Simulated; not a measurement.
The cost of calculations on GeSe4

GeSe4 has 5 atoms, and is taken here as neutral and with spin multiplicity 3, which need not be its ground state. A run at the MP2/def2-TZVP level (240 basis functions) finished in 33 s, on 4 threads of an Arm Neoverse V2, building on an earlier run. Every run below took under a minute.

Neighbour distances: Se–Se 2.28 to 2.86 Å, Ge–Se 2.37 Å. Single points, run with an electronic-structure code. Settings: unrestricted; no search from other starts. Each run used 4 threads of an Arm Neoverse V2.

Method     Basis                      Energy (hartree)  Correlation energy (hartree)  Wall time  Notes
LDA        def2-TZVP (240 functions)  −11666.50012      –                             3.6 s      started from an earlier run
PBE-D4     def2-TZVP (240 functions)  −11681.57678      –                             7.5 s      started from an earlier run
r²SCAN-D4  def2-TZVP (240 functions)  −11683.24958      –                             19 s       started from an earlier run
HF         STO-3G (90 functions)      −11546.03726      –                             4.0 s
PBE0-D4    def2-TZVP (240 functions)  −11681.90829      –                             19 s       started from an earlier run
PBE-QIDH   def2-TZVP (240 functions)  −11680.27616      –                             50 s       45 frozen orbitals; started from an earlier run
MP2        def2-TZVP (240 functions)  −11676.05996      −1.26845                      33 s       45 frozen orbitals; started from an earlier run

No ratio to PBE-D4/def2-TZVP is drawn for the higher levels, because of a start from an earlier run.

The MP2/def2-TZVP run was launched with:
    dft run in.yaml --threads 4 --pin off --events-out ev --progress --plain --max-ram 4787MiB

Each time is the wall time of a single run on a host shared with other jobs, which makes it rough. The times of the program are those of a development build of December 2026. The results hold for the settings shown, and need not be converged.
